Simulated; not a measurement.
# Timings for C2H5ClO2Si: LDA, CCSD(T) and more

C2H5ClO2Si (SMILES O=CC(Cl)O[SiH3]) has 11 atoms, and is taken here as neutral and with spin multiplicity 1. A run at the CCSD(T)/def2-TZVPP level (278 basis functions) took 5.2 min, on 4 threads of an Arm Neoverse V1. Every run below took under ten minutes.

Neighbour distances include: C–Cl 1.81 Å, Si–O 1.67 Å, C–O 1.19 to 1.36 Å, C–C 1.52 Å. Single points, computed with an electronic-structure code. Each run used 4 threads of an Arm Neoverse V1.

| Method | Basis | Energy (hartree) | Correlation energy (hartree) | HOMO–LUMO gap (eV) | Dipole (D) | Wall time | Notes |
| --- | --- | --- | --- | --- | --- | --- | --- |
| LDA | def2-TZVPP (278 functions) | −975.04052 | – | 3.53 | – | 1.6 s |  |
| revPBE-D4 | def2-TZVPP (278 functions) | −979.30024 | – | 3.71 | – | 2.6 s |  |
| B97M-V | def2-TZVPP (278 functions) | −979.25038 | – | 4.49 | – | 11 s |  |
| r²SCAN-D4 | def2-TZVPP (278 functions) | −979.31433 | – | 4.20 | 2.55 | 6.0 s | also forces |
| HSE06-D4 | def2-TZVPP (278 functions) | −978.94063 | – | 5.62 | – | 4.5 s |  |
| PBE0-D4 | def2-TZVPP (278 functions) | −978.96654 | – | 6.42 | – | 4.2 s |  |
| r²SCANh-D4 | def2-TZVPP (278 functions) | −979.29722 | – | 5.23 | – | 7.0 s |  |
| B2PLYP | def2-TZVPP (278 functions) | −979.07449 | – | – | – | 8.0 s | 14 frozen orbitals |
| MP2 | def2-QZVPP (518 functions) | −978.15671 | −1.18288 | – | – | 36 s | 14 frozen orbitals |
| RPA@PBE | def2-TZVPP (278 functions) | −978.63516 | −1.77432 | – | – | 7.5 s | 14 frozen orbitals |
| CCSD(T) | def2-TZVPP (278 functions) | −978.12970 | −1.18840 | – | – | 5.2 min | 14 frozen orbitals |

At the same numerical settings on the same kind of machine, B2PLYP/def2-TZVPP took about 5.0 times as long as LDA/def2-TZVPP, RPA@PBE/def2-TZVPP about 4.7 times and CCSD(T)/def2-TZVPP about 200 times. No ratio to LDA/def2-TZVPP is drawn for r²SCAN-D4/def2-TZVPP or MP2/def2-QZVPP, since the runs differ in settings.

The CCSD(T)/def2-TZVPP run was launched with `dft run in.yaml --threads 4 --pin off --events-out ev --progress --plain --max-ram 10444MiB`.

Each time is the wall time of a single run on a shared host, where other jobs can slow it. The program was a development build of December 2026, and later builds may differ in speed. Unless noted, its times include a search for a lower state from other starts. The results hold for the settings shown, and need not be converged.
